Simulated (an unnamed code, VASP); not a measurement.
# Timings for TiO2: PBE, G₀W₀@PBEsol and more

The system is a crystal of composition TiO2. A run at the G₀W₀@PBEsol level (12 atoms, 2×2×2 k mesh) took 10 s in the unnamed code, on one NVIDIA H100 GPU and 2 threads of an AMD EPYC 7R13 (Zen 3).

Cell: 12 atoms, space group P2_1/c, edges of 4.813, 4.872 and 5.041 Å, angles of 90°, 99.9° and 90°, 9.70 Å³ per atom. Single points, run with the unnamed code. Settings: no spin polarisation.

| Method | Basis | k mesh | Gap (eV) | Pressure (GPa) | Largest force (eV/Å) | Wall time | Hardware | Notes |
| --- | --- | --- | --- | --- | --- | --- | --- | --- |
| PBE | PAW, 420 eV | 2×2×2 | 2.30 | 4.2 | 0.146 | 0.92 s | 4 threads, Arm Neoverse V2 | also forces and stress |
| r²SCAN | PAW, 500 eV | 6×6×6 | 2.66 | −1.5 | 0.118 | 14 s | 1 × NVIDIA H100 + 2 threads, AMD EPYC 7R13 (Zen 3) | also forces, stress and bands on a path |
| HSE06 | PAW, 420 eV | 4×4×4 | 3.80 | −4.9 | 0.287 | 84 s | 1 × NVIDIA H100 + 2 threads, AMD EPYC 7R13 (Zen 3) | also forces, stress, bands on a path and fields on a grid |
| PBE0 | PAW, 420 eV | 4×4×4 | 4.55 | −5.0 | 0.292 | 86 s | 1 × NVIDIA H100 + 2 threads, AMD EPYC 7R13 (Zen 3) | also forces, stress and bands on a path |
| G₀W₀@PBEsol | PAW, 420 eV | 2×2×2 | 3.67 | – | – | 10 s | 1 × NVIDIA H100 + 2 threads, AMD EPYC 7R13 (Zen 3) | 225 empty bands; screening to 90 eV; contour deformation |

No ratio to PBE is drawn for the higher levels, since the runs differ in hardware and settings. The 3.67 eV of G₀W₀@PBEsol is a quasiparticle gap; its starting point has 2.25 eV.

The cell is the same as above. Single points with forces and stress, run with VASP 6.6.1. Settings: plane waves to 520 eV with PAW (O, Ti_sv); no spin polarisation.

| Method | k mesh | Gap (eV) | Pressure (GPa) | Largest force (eV/Å) | Hardware | Notes |
| --- | --- | --- | --- | --- | --- | --- |
| PBE | 5×4×4 | 2.32 | 4.9 | 0.100 | 1 MPI rank, AMD EPYC 7R43 (Zen 3) | also field gradients |
| r²SCAN | 5×4×4 | 2.72 | 0.0 | 0.046 | 1 MPI rank, AMD EPYC 7R43 (Zen 3) | also field gradients |
| HF | 2×2×2 | 12.90 | −4.8 | 0.959 | 1 × NVIDIA H100 + 1 MPI rank, AMD EPYC 7R13 (Zen 3) | PRECFOCK = Fast; also fields on a grid |

From PBE to r²SCAN the gap goes from 2.32 to 2.72 eV.

The starting cell is the same as above. Relaxations of cell and atoms, computed with the unnamed code. Settings: a 6×6×6 k mesh; no spin polarisation. Hardware for each run: 4 threads of an Arm Neoverse V1.

| Method | Basis | Relaxed volume (Å³/atom) | Gap (eV) | Wall time |
| --- | --- | --- | --- | --- |
| PBE | PAW, 420 eV | 9.96 | 2.37 | 1.9 min |
| r²SCAN-D3(BJ) | PAW, 500 eV | 9.57 | 2.67 | 3.0 min |

No ratio is drawn from the two times, since the runs differ in settings.

The r²SCAN-D3(BJ) run was launched with `dft run input.yaml --threads 4 --pin off --max-ram 11264MiB --backend cpu --events-out ev --progress --plain --runs-dir out`.

Times are wall-clock times, each measured once on a host shared with other jobs, which makes it rough. Other jobs may have used the GPU too. The unnamed code was a development build of December 2026, and later builds may differ in speed. Gaps are read on the k mesh, which can miss the band edges. Results belong to these settings; their convergence is not shown here.
